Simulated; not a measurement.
# Cs8Sn8I24 at 2 levels of theory: results, times and hardware

The system is a supercell of composition Cs8Sn8I24. A run at the HSE06 level (40 atoms, 1×1×1 shifted k mesh) took 26 s, on one NVIDIA GB200 GPU and 8 threads of an Arm Neoverse V2. Every run below took under a minute.

Cell: 40 atoms, edges of 12.314 Å, angles of 90°, 46.69 Å³ per atom. Single point with forces, populations and analysis of states, computed with an electronic-structure code. Settings: plane waves to 420 eV with PAW; a 1×1×1 shifted k mesh; no spin polarisation; symmetry off. HSE06 took 26 s on one NVIDIA GB200 GPU and 8 threads of an Arm Neoverse V2. Result: gap 2.81 eV, largest force 0.078 eV/Å.

Starting cell: 40 atoms, edges of 12.314 Å, angles of 90°, 46.69 Å³ per atom. Its atoms' positions may differ from those above. Relaxation of the atoms, computed with an electronic-structure code. Further output: populations. Settings: plane waves to 420 eV with PAW; a 1×1×1 shifted k mesh; no spin polarisation; symmetry off. PBEsol took 19 s on one NVIDIA GB200 GPU and 8 threads of an Arm Neoverse V2. Result: gap 2.18 eV.

The HSE06 run was launched with `dft run in.yaml --threads 8 --pin off --max-ram 118750MiB --runs-dir r --events-out ev --progress --plain --backend cuda --devices 0, --max-vram 170GiB`.

Each time is the wall time of a single run on a shared host, where other jobs can slow it. Other jobs may have used the GPU too. The times of the program are those of a development build of December 2026. Gaps lie between the cell's highest filled and lowest empty level on the k mesh. The results hold for the settings shown, and need not be converged.
